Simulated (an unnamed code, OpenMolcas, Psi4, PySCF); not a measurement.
# How long does CCSD(T) take for C2H3NO?

C2H3NO has 7 atoms, and is taken here with a charge of +1 and with spin multiplicity 2. A run at the CCSD(T)/def2-SVPD level (107 basis functions) needed 2.1 min in the unnamed code, on 1 thread of an Arm Neoverse V2.

Neighbour distances: N–O 1.20 Å, C–N 1.42 Å, C–C 1.33 Å, C–H 1.08 to 1.09 Å. Single points, computed with the unnamed code. Settings: def2-SVPD (107 functions); unrestricted. Hardware for each run: 1 thread of an Arm Neoverse V2.

| Method | Energy (hartree) | Correlation energy (hartree) | Wall time | Notes |
| --- | --- | --- | --- | --- |
| PBE | −207.17783 | – | 9.0 s |  |
| SVWN5 | −205.71307 | – | 4.8 s |  |
| r²SCAN | −207.28854 | – | 17 s |  |
| HF | −206.22123 | – | 11 s |  |
| B3LYP | −207.40224 | – | 12 s |  |
| HSE06 | −207.15475 | – | 14 s |  |
| ωB97M-V | −207.31732 | – | 89 s |  |
| B2PLYP | −207.20451 | – | 16 s | 4 frozen orbitals |
| MP2 | −206.79631 | −0.57508 | 14 s | 4 frozen orbitals |
| RPA@PBE | −207.13478 | −0.97253 | 16 s | 4 frozen orbitals |
| CCSD(T) | −206.87231 | −0.65108 | 2.1 min | 4 frozen orbitals |

No ratio to PBE is drawn for the higher levels, because of different settings or searches for a lower state. ⟨S²⟩ of the unrestricted determinant reaches 1.10, against 0.75 for a pure spin state. MP2 gives 88 % of the correlation energy of CCSD(T). The T1 diagnostic reaches 0.052, so coupled cluster is less dependable here than usual.

The geometry is the same as above. Single points, run with Psi4 1.11. Settings: def2-SVPD (107 functions); unrestricted.

| Method | Energy (hartree) | Correlation energy (hartree) | Notes |
| --- | --- | --- | --- |
| PBE | −207.17783 | – | also forces |
| r²SCAN | −207.28854 | – |  |
| HF | −206.22123 | – |  |
| ωB97M-V | −207.31731 | – |  |
| DSD-PBEP86 | −206.98236 | – | 4 frozen orbitals; density fitting for correlation |
| MP2 | −206.79631 | −0.57508 | 4 frozen orbitals |
| MP3 | −206.81903 | −0.59781 | 4 frozen orbitals |
| CCSD | −206.84392 | −0.62269 | 4 frozen orbitals |

⟨S²⟩ of the unrestricted determinant reaches 1.10, against 0.75 for a pure spin state. MP2 gives 92 % of the correlation energy of CCSD. The T1 diagnostic reaches 0.074, so coupled cluster is less dependable here than usual.

The geometry is the same as above. Single points, computed with PySCF 2.14.0. Settings: def2-SVPD (107 functions); unrestricted.

| Method | Energy (hartree) | Notes |
| --- | --- | --- |
| PBE | −207.17783 |  |
| r²SCAN | −207.28854 |  |
| B3LYP | −207.40225 |  |
| B2PLYP | −207.20451 | 4 frozen orbitals |

The geometry is the same as above. Single points, run with OpenMolcas 26.06. Settings: def2-SVPD (107 functions); unrestricted. Each one ran with 1 thread of an Arm Neoverse V2.

| Method | Energy (hartree) |
| --- | --- |
| PBE | −207.17783 |
| r²SCAN | −207.28853 |
| HF | −206.22123 |
| PBE0 | −207.16447 |

⟨S²⟩ of the unrestricted determinant reaches 1.10, against 0.75 for a pure spin state.

The CCSD(T) run was launched with `dft run job.yaml --threads 1 --pin off --max-ram 3480MiB --events-out events.jsonl --progress --plain --runs-dir runs`.

Each time is the wall time of a single run on a host shared with other jobs, which makes it rough. The times of the unnamed code are those of a development build of December 2026. Unless noted, its times include a search for a lower state from other starts. Results belong to these settings; their convergence is not shown here.
